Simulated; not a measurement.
# Be3Br4: results and run times by method

Be3Br4 has 7 atoms, and is taken here with a charge of +1 and with spin multiplicity 2. A run at the RPA@PBE/def2-TZVP level (249 basis functions) took 24 s, on 4 threads of an Intel Xeon at 2.5 GHz, building on an earlier run. Every run below took under a minute.

Neighbour distances: Be–Br 2.12 to 2.17 Å, Be–Be 2.33 Å. Single points, run with an electronic-structure code. Settings: def2-TZVP (249 functions); unrestricted; no search from other starts; started from an earlier run. Each run used 4 threads of an Intel Xeon at 2.5 GHz.

| Method | Energy (hartree) | Correlation energy (hartree) | Wall time | Notes |
| --- | --- | --- | --- | --- |
| PBE-D4 | −10339.22237 | – | 16 s | also forces |
| r²SCAN-D4 | −10340.77212 | – | 32 s |  |
| HF | −10333.58681 | – | 28 s |  |
| PBE0-D4 | −10339.59468 | – | 36 s |  |
| B2PLYP | −10339.27638 | – | 41 s | 36 frozen orbitals |
| MP2 | −10334.87536 | −1.28855 | 32 s | 36 frozen orbitals |
| RPA@PBE | −10335.48407 | −1.98681 | 24 s | 36 frozen orbitals |

No ratio to PBE-D4 is drawn for the higher levels, since the runs differ in settings.

The RPA@PBE run was launched with `dft run in.yaml --threads 4 --pin off --events-out ev --progress --plain --max-ram 4787MiB`.

Each time is the wall time of a single run on a shared host, where other jobs can slow it. The times of the program are those of a development build of December 2026. The results hold for the settings shown, and need not be converged.
